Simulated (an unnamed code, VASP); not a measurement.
# How long does G₀W₀@PBE take for Mg2C?

The system is a crystal of composition Mg2C. A run at the G₀W₀@PBE level (3 atoms, 6×6×6 k mesh) finished in 2.7 min in VASP, with 1 MPI rank on an Intel Xeon.

Cell: 3 atoms, space group Fm-3m, edges of 3.834 Å, angles of 60°, 13.28 Å³ per atom. Single points, run with the unnamed code. Settings: no spin polarisation.

| Method | Basis | k mesh | Gap (eV) | Pressure (GPa) | Correlation energy (eV/atom) | Hardware | Notes |
| --- | --- | --- | --- | --- | --- | --- | --- |
| PBE | PAW, 420 eV | 6×6×6 | 0.74 | 1.9 | – | 4 threads, Arm Neoverse N1 | also forces, stress and fields on a grid |
| r²SCAN | PAW, 500 eV | 6×6×6 | 1.11 | 0.0 | – | 2 threads, AMD EPYC 7R43 (Zen 3) | also forces and stress |
| HSE06 | PAW, 420 eV | 4×4×4 | 1.39 | −0.6 | – | 4 threads, Arm Neoverse N1 | also forces, stress, bands on a path and fields on a grid |
| RPA@PBE | norm-conserving potentials, 1143 eV | 4×4×4 | – | – | −10.437 | 1 × NVIDIA H100 + 2 threads, AMD EPYC 7R13 (Zen 3) | response to 361 eV, extrapolated; also fields on a grid |

No ratio to PBE is drawn for r²SCAN, HSE06 or RPA@PBE, since the runs differ in hardware or settings.

The cell is the same as above. Single points, computed with VASP 6.6.1. Settings: no spin polarisation.

| Method | Basis | k mesh | Gap (eV) | Pressure (GPa) | Wall time | Hardware | Notes |
| --- | --- | --- | --- | --- | --- | --- | --- |
| PBE | PAW (C, Mg), 520 eV | 6×6×6 | 0.73 | 1.8 | 14 s | 1 MPI rank, Intel Xeon Platinum 8259CL (Cascade Lake) |  |
| r²SCAN | PAW (C, Mg), 520 eV | 6×6×6 | 1.11 | −0.4 | 50 s | 1 MPI rank, Intel Xeon Platinum 8259CL (Cascade Lake) |  |
| HSE06 | PAW (C, Mg), 520 eV | 6×6×6 | 1.39 | −0.6 | 28 min | 1 MPI rank, Intel Xeon Platinum 8259CL (Cascade Lake) |  |
| G₀W₀@PBE | PAW (C_GW, Mg_GW), 500 eV | 6×6×6 | 1.09 | – | 2.7 min | 1 MPI rank, Intel Xeon | 68 bands; screening to 80 eV; PRECFOCK = Fast |
| G₀W₀@PBEsol | PAW (C_GW, Mg_GW), 500 eV | 4×4×4 | 0.99 | – | 49 s | 1 MPI rank, AMD EPYC (Zen 5) | 34 bands; screening to 100 eV; PRECFOCK = Fast |
| G₀W₀@r²SCAN | PAW (C_GW, Mg_GW), 500 eV | 4×4×4 | 1.39 | – | 2.6 min | 1 MPI rank, Intel Xeon (Emerald Rapids) | 153 bands; screening to 140 eV; PRECFOCK = Fast |

No ratio to PBE is drawn for the higher levels, because of different hardware or settings or possibly different loads on the hosts. The gap is 0.66 eV wider with HSE06 than with PBE. The 1.09 eV of G₀W₀@PBE is a quasiparticle gap; its starting point has 0.73 eV. The times of r²SCAN and HSE06 include a first step with PBE, which took 12 s and 18 s. Of the 2.6 min for G₀W₀@r²SCAN, the GW step itself took 83 s.

Starting cell: 3 atoms, space group Fm-3m, edges of 3.861 Å, angles of 60°, 13.56 Å³ per atom. Relaxations of cell and atoms, computed with VASP 6.6.1. Settings: plane waves to 600 eV with PAW (C, Mg); an 8×8×8 k mesh; no spin polarisation. Hardware for each run: 1 MPI rank on an Intel Xeon Platinum 8259CL (Cascade Lake).

| Method | Relaxed volume (Å³/atom) | Gap (eV) | Wall time |
| --- | --- | --- | --- |
| LDA | 12.73 | 0.76 | 35 s |
| r²SCAN | 13.22 | 1.11 | 3.6 min |

No ratio is drawn from the two times, because of possibly different numbers of steps. The cell relaxes to 13.22 Å³ per atom with r²SCAN, against 12.73 with LDA. The time of r²SCAN includes a first step with PBE, which took 26 s.

Each step of the G₀W₀@PBE run was launched with `mpirun -np 1 vasp_std > vasp.out`.

Times are wall-clock times, each measured once on a shared host, where other jobs can slow it. The unnamed code was a development build of December 2026. Gaps are read on the k mesh, which can miss the band edges. Results belong to these settings; their convergence is not shown here.
